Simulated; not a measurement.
# Timings for C5H11CoP2: PBE, PBE0 and more

C5H11CoP2 has 19 atoms, and is taken here with a charge of +1 and with spin multiplicity 2. A run at the PBE0-D4/def2-TZVP level (340 basis functions) finished in 64 s, on 4 threads of an Arm Neoverse V1.

Neighbour distances include: Co–P 2.09 Å, Co–C 2.04 to 2.10 Å, C–C 1.41 to 1.44 Å, P–H 1.43 Å. Single points, run with an electronic-structure code. Settings: def2-TZVP (340 functions); unrestricted; no search from other starts. Each one ran with 4 threads of an Arm Neoverse V1.

| Method | Energy (hartree) | Wall time | Notes |
| --- | --- | --- | --- |
| PBE-D4 | −2261.75803 | 17 s | started from an earlier run |
| r²SCAN-D4 | −2262.36592 | 41 s | started from an earlier run |
| PBE0-D4 | −2261.80331 | 64 s |  |

No ratio to PBE-D4 is drawn for r²SCAN-D4 or PBE0-D4, because of different settings or a start from an earlier run.

The PBE0-D4 run was launched with `dft run in.yaml --threads 4 --pin off --events-out ev --progress --plain --max-ram 4787MiB`.

Each time is the wall time of a single run on a host shared with other jobs, which makes it rough. The times of the program are those of a development build of December 2026. The results hold for the settings shown, and need not be converged.
